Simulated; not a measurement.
# The cost of calculations on CH5NO3

CH5NO3 (SMILES NOC(O)O) has 10 atoms, and is taken here as neutral and with spin multiplicity 1. A run at the CCSD(T)/def2-SVP level (95 basis functions) took 13 s, on 2 threads of an Intel Xeon at 2.5 GHz (Skylake/Cascade Lake). Every run below took under a minute.

Neighbour distances include: N–O 1.43 Å, C–O 1.38 to 1.41 Å, O–H 0.97 Å, N–H 1.02 to 1.03 Å. Single points, computed with an electronic-structure code. Each one ran with 2 threads of an Intel Xeon at 2.5 GHz (Skylake/Cascade Lake).

| Method | Basis | Energy (hartree) | Correlation energy (hartree) | Wall time | Notes |
| --- | --- | --- | --- | --- | --- |
| MP2 | def2-TZVPP (225 functions) | −320.99353 | −1.09919 | 9.0 s | 5 frozen orbitals |
| CCSD(T) | def2-SVP (95 functions) | −320.42325 | −0.91970 | 13 s | 5 frozen orbitals |

No cost ratio is given, since the runs differ in settings.

Another geometry was used too. Neighbour distances include: N–O 1.43 Å, C–O 1.37 to 1.41 Å, O–H 0.97 Å, N–H 1.02 Å. Single point, run with an electronic-structure code. Settings: def2-SVP (95 functions); no search from other starts. r²SCAN-D4 took 2.1 s on 2 threads of an Intel Xeon at 2.5 GHz (Skylake/Cascade Lake). Result: energy −321.06248 hartree.

The CCSD(T)/def2-SVP run was launched with `dft run input.yaml --threads 2 --pin off --max-ram 4350MiB --events-out events.jsonl --progress --plain --runs-dir runs`.

Times are wall-clock times, each measured once on a host shared with other jobs, which makes it rough. The program was a development build of December 2026, and later builds may differ in speed. Unless noted, its times include a search for a lower state from other starts. The results hold for the settings shown, and need not be converged.
